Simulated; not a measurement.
# InSiH3Cl2: results and run times by method

InSiH3Cl2 (SMILES Cl[SiH]1[Cl+][InH2-]1) has 7 atoms, and is taken here as neutral and with spin multiplicity 1. A run at the r²SCAN-D4/def2-SVP level (95 basis functions) took 1.6 s, on 2 threads of an Arm Neoverse V2. Every run below took under ten seconds.

Neighbour distances include: In–Cl 2.45 Å, In–Si 2.61 Å, Si–Cl 2.02 to 2.52 Å, In–H 1.71 Å. Single points, run with an electronic-structure code. Each one ran with 2 threads of an Arm Neoverse V2.

| Method | Basis | Energy (hartree) | HOMO–LUMO gap (eV) | Wall time | Notes |
| --- | --- | --- | --- | --- | --- |
| r²SCAN-D4 | def2-SVP (95 functions) | −1401.47523 | 3.65 | 1.6 s | no search from other starts; core potential |
| HF | STO-3G (57 functions) | −6879.48924 | – | 0.40 s |  |

No cost ratio is given, since the runs differ in settings.

The r²SCAN-D4/def2-SVP run was launched with `dft run input.yaml --threads 2 --pin off --max-ram 5220MiB --events-out events.jsonl --progress --plain --runs-dir runs`.

Each time is the wall time of a single run on a shared host, where other jobs can slow it. The times of the program are those of a development build of December 2026. Unless noted, its times include a search for a lower state from other starts. Results belong to these settings; their convergence is not shown here.
